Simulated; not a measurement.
# How long does PBE0 take for BSi2H2F?

BSi2H2F (SMILES F[Si]1B[SiH+]1) has 6 atoms, and is taken here with a charge of +1 and with spin multiplicity 2. A run at the PBE0/def2-TZVPD level (181 basis functions) needed 13 s, on 1 thread of an Intel Xeon Platinum 8488C (Sapphire Rapids). Every run below took under a minute.

Neighbour distances include: Si–Si 2.65 Å, Si–F 1.60 Å, B–Si 1.86 to 1.88 Å, Si–H 1.47 Å. Single points, run with an electronic-structure code. Settings: unrestricted. Hardware for each run: 1 thread of an Intel Xeon 6975P-C (Granite Rapids).

| Method | Basis | Energy (hartree) | Wall time | Notes |
| --- | --- | --- | --- | --- |
| r²SCAN-D4 | def2-SVP (74 functions) | −704.09651 | 2.2 s | no search from other starts |
| HF | STO-3G (30 functions) | −694.40627 | 0.58 s |  |

No ratio is drawn from the two times, since the runs differ in settings. ⟨S²⟩ of the unrestricted determinant reaches 1.25, against 0.75 for a pure spin state.

Another geometry was used too. Neighbour distances include: Si–Si 2.12 Å, Si–F 1.62 Å, B–Si 1.91 to 1.96 Å, Si–H 1.50 Å. Single point, computed with an electronic-structure code. Settings: def2-TZVPD (181 functions); unrestricted. PBE0 took 13 s on 1 thread of an Intel Xeon Platinum 8488C (Sapphire Rapids). Result: energy −704.21064 hartree.

The PBE0/def2-TZVPD run was launched with `dft run input.yaml --threads 1 --pin off --max-ram 2610MiB --events-out events.jsonl --progress --plain --runs-dir runs`.

Times are wall-clock times, each measured once on a shared host, where other jobs can slow it. The program was a development build of December 2026, and later builds may differ in speed. Unless noted, its times include a search for a lower state from other starts. Results belong to these settings; their convergence is not shown here.
